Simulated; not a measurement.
# How long does r²SCAN take for SbN2H4OCl?

SbN2H4OCl (SMILES [NH-][NH2+][Sb]([OH])[Cl]) has 9 atoms, and is taken here as neutral and with spin multiplicity 1. A run at the r²SCAN-D4/def2-SVP level (106 basis functions) needed 2.5 s, on 2 threads of an Arm Neoverse V2. Every run below took under ten seconds.

Neighbour distances include: Sb–Cl 2.39 Å, Sb–O 1.99 Å, Sb–N 2.50 Å, N–N 1.32 Å. Single points, run with an electronic-structure code. Hardware for each run: 2 threads of an Arm Neoverse V2.
- r²SCAN-D4 (def2-SVP, 106 functions; no search from other starts; core potential): 2.5 s; energy −887.22263 hartree, HOMO–LUMO gap 1.64 eV
- HF (STO-3G, 55 functions): 0.52 s; energy −6889.46427 hartree

No ratio is drawn from the two times, since the runs differ in settings.

The r²SCAN-D4/def2-SVP run was launched with `dft run input.yaml --threads 2 --pin off --max-ram 4350MiB --events-out events.jsonl --progress --plain --runs-dir runs`.

Each time is the wall time of a single run on a host shared with other jobs, which makes it rough. The program was a development build of December 2026, and later builds may differ in speed. Unless noted, its times include a search for a lower state from other starts. The results hold for the settings shown, and need not be converged.
